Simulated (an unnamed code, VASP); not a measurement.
How long does HSE06 take for Sr2ZrTiO6?

The system is a periodic cell of composition Sr2ZrTiO6. A run at the HSE06 level (40 atoms, 1×1×1 k mesh) finished in 3.3 min in VASP, on one NVIDIA H100 GPU and 1 MPI rank on an AMD EPYC 7R13 (Zen 3).

Cell: 40 atoms, space group P1, edges of 7.997 Å, angles of 90°, 12.78 Å³ per atom. Single point with forces and stress, computed with VASP 6.6.1. Settings: plane waves to 520 eV with PAW (O, Sr_sv, Ti_sv, Zr_sv); a 1×1×1 k mesh; no spin polarisation. HSE06 (PRECFOCK = Fast) took 3.3 min on one NVIDIA H100 GPU and 1 MPI rank on an AMD EPYC 7R13 (Zen 3). Result: gap 4.01 eV, pressure 2.4 GPa, largest force 1.589 eV/Å.

The forces show that the atoms are well away from equilibrium. The time of HSE06 includes a first step with PBE, which took 42 s.

Starting cell: 40 atoms, space group P1, edges of 8.021 Å, angles of 90°, 12.90 Å³ per atom. Relaxation of the atoms and part of the cell, run with the unnamed code. Further output: populations. Settings: plane waves to 420 eV with PAW; a 1×1×1 shifted k mesh; no spin polarisation; symmetry off; PBEsol. Result: relaxed volume 12.78 Å³/atom, gap 3.19 eV.

Each step of the HSE06 run was launched with:
    mpirun -np 1 vasp_gam > vasp.out

Each time is the wall time of a single run on a host shared with other jobs, which makes it rough. Other jobs may have used the GPU too. Gaps are read on the k mesh, which can miss the band edges. The 1×1×1 mesh is coarse, and a denser one would cost more. Results belong to these settings; their convergence is not shown here.
